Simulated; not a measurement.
# V2GeO2 at 2 levels of theory: results, times and hardware

The system is a crystal of composition V2GeO2. A run at the r²SCAN level (5 atoms, 16×16×16 k mesh) needed 72 s, on 1 thread of an Intel Xeon Platinum 8259CL (Cascade Lake). Every run below took under ten minutes.

Starting cell: 5 atoms, space group I4/mmm, edges of 8.684 Å, angles of 162.4°, 162.4° and 25°, 11.96 Å³ per atom. Relaxation of cell and atoms, computed with an electronic-structure code. Settings: plane waves to 420 eV with PAW; a 16×16×16 k mesh; no spin polarisation. PBE took 6.1 min on 1 thread of an Intel Xeon Platinum 8259CL (Cascade Lake). Result: relaxed volume 12.35 Å³/atom, no gap.

Another cell: 5 atoms, space group I4/mmm, edges of 8.970 Å, angles of 163°, 163° and 24.1°, 12.35 Å³ per atom. Single point with forces and stress, run with an electronic-structure code. Settings: plane waves to 500 eV with PAW; a 16×16×16 k mesh; no spin polarisation. r²SCAN took 72 s on 1 thread of an Intel Xeon Platinum 8259CL (Cascade Lake). Result: no gap, pressure −4.5 GPa, largest force 0.055 eV/Å.

The r²SCAN run was launched with `dft run input.yaml --threads 1 --pin off --max-ram 2560MiB --backend cpu --events-out ev --progress --plain --runs-dir out`.

Each time is the wall time of a single run on a host shared with other jobs, which makes it rough. The program was a development build of December 2026, and later builds may differ in speed. Results belong to these settings; their convergence is not shown here.
